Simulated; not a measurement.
# What PBE and RPA@PBE cost for AuGe6

AuGe6 has 7 atoms, and is taken here with a charge of +1 and with spin multiplicity 1. A run at the RPA@PBE/def2-SVP level (224 basis functions) finished in 17 s, on 4 threads of an Arm Neoverse V2, building on an earlier run. Every run below took under a minute.

Neighbour distances: Au–Ge 2.56 to 2.69 Å, Ge–Ge 2.46 to 2.96 Å. Single points, run with an electronic-structure code. Settings: no search from other starts; core potential; started from an earlier run. Hardware for each run: 4 threads of an Arm Neoverse V2.

| Method | Basis | Energy (hartree) | Correlation energy (hartree) | HOMO–LUMO gap (eV) | Wall time | Notes |
| --- | --- | --- | --- | --- | --- | --- |
| PBE-D4 | def2-SVP (224 functions) | −12594.32622 | – | 1.23 | 6.0 s |  |
| r²SCAN-D4 | def2-TZVP (328 functions) | −12597.69821 | – | 1.38 | 26 s |  |
| PBE0-D4 | def2-SVP (224 functions) | −12594.55450 | – | 2.55 | 14 s |  |
| MP2 | def2-SVP (224 functions) | −12586.97811 | −1.74781 | – | 21 s | 54 frozen orbitals |
| RPA@PBE | def2-SVP (224 functions) | −12587.41893 | −2.32021 | – | 17 s | 54 frozen orbitals |

No ratio to PBE-D4/def2-SVP is drawn for the higher levels, because of different settings or a start from an earlier run.

The RPA@PBE/def2-SVP run was launched with `dft run in.yaml --threads 4 --pin off --events-out ev --progress --plain --max-ram 4787MiB`.

Times are wall-clock times, each measured once on a shared host, where other jobs can slow it. The program was a development build of December 2026, and later builds may differ in speed. Results belong to these settings; their convergence is not shown here.
